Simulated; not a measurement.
The cost of calculations on C3H11FSSi2

C3H11FSSi2 (SMILES CC(C)(F)[SiH2]S[SiH3]) has 18 atoms, and is taken here as neutral and with spin multiplicity 1. A run at the CCSD(T)/def2-SVP level (165 basis functions) took 26 s, on 2 threads of an Intel Xeon 6975P-C (Granite Rapids).

Neighbour distances include: Si–S 2.14 to 2.16 Å, Si–C 1.92 Å, C–F 1.41 Å, C–C 1.51 Å. Single points, run with an electronic-structure code. Each one ran with 2 threads of an Intel Xeon 6975P-C (Granite Rapids).

Method   Basis                       Energy (hartree)  Correlation energy (hartree)  Wall time  Notes
MP2      def2-TZVPP (404 functions)  −1196.21968       −1.20185                      17 s       19 frozen orbitals
CCSD(T)  def2-SVP (165 functions)    −1195.48422       −1.06453                      26 s       19 frozen orbitals

No ratio is drawn from the two times, since the runs differ in settings.

Another geometry was used too. Neighbour distances include: Si–S 2.13 to 2.17 Å, Si–C 1.93 Å, C–F 1.41 Å, C–C 1.52 Å. Single point, run with an electronic-structure code. Settings: def2-SVP (165 functions); no search from other starts. r²SCAN-D4 took 2.4 s on 2 threads of an Intel Xeon 6975P-C (Granite Rapids). Result: energy −1197.33890 hartree.

The CCSD(T)/def2-SVP run was launched with:
    dft run input.yaml --threads 2 --pin off --max-ram 5220MiB --events-out events.jsonl --progress --plain --runs-dir runs

Times are wall-clock times, each measured once on a host shared with other jobs, which makes it rough. The program was a development build of December 2026, and later builds may differ in speed. Unless noted, its times include a search for a lower state from other starts. The results hold for the settings shown, and need not be converged.
